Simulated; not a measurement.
# How long does r²SCAN take for Cu4In4Se7S?

The system is a periodic cell of composition Cu4In4Se7S. A run at the r²SCAN level (64 atoms, 1×1×1 shifted k mesh) needed 12 s, on one NVIDIA H100 GPU and 4 threads of an AMD EPYC 7R13 (Zen 3). Every run below took under a minute.

Cell: 64 atoms, space group P1, edges of 11.452, 11.454 and 11.526 Å, angles of 90°, 23.62 Å³ per atom. Single point with forces, populations, fields on a grid and analysis of states, run with an electronic-structure code. Settings: plane waves to 500 eV with PAW; a 1×1×1 shifted k mesh; no spin polarisation; symmetry off. r²SCAN took 12 s on one NVIDIA H100 GPU and 4 threads of an AMD EPYC 7R13 (Zen 3). Result: gap 1.16 eV, largest force 0.201 eV/Å.

Starting cell: 64 atoms, space group P1, edges of 11.458, 11.458 and 11.530 Å, angles of 90°, 23.65 Å³ per atom. Relaxation of the atoms and part of the cell, run with an electronic-structure code. Further output: populations. Settings: plane waves to 420 eV with PAW; a 1×1×1 shifted k mesh; no spin polarisation; symmetry off. PBEsol took 19 s on one NVIDIA H100 GPU and 4 threads of an AMD EPYC 7R13 (Zen 3). Result: relaxed volume 23.62 Å³/atom, gap 0.89 eV.

The r²SCAN run was launched with `dft run in.yaml --threads 4 --pin off --max-ram 42750MiB --runs-dir r --events-out ev --progress --plain --backend cuda --devices 0, --max-vram 37GiB`.

Each time is the wall time of a single run on a shared host, where other jobs can slow it. Other jobs may have used the GPU too. The times of the program are those of a development build of December 2026. Gaps are read on the k mesh, which can miss the band edges. Results belong to these settings; their convergence is not shown here.
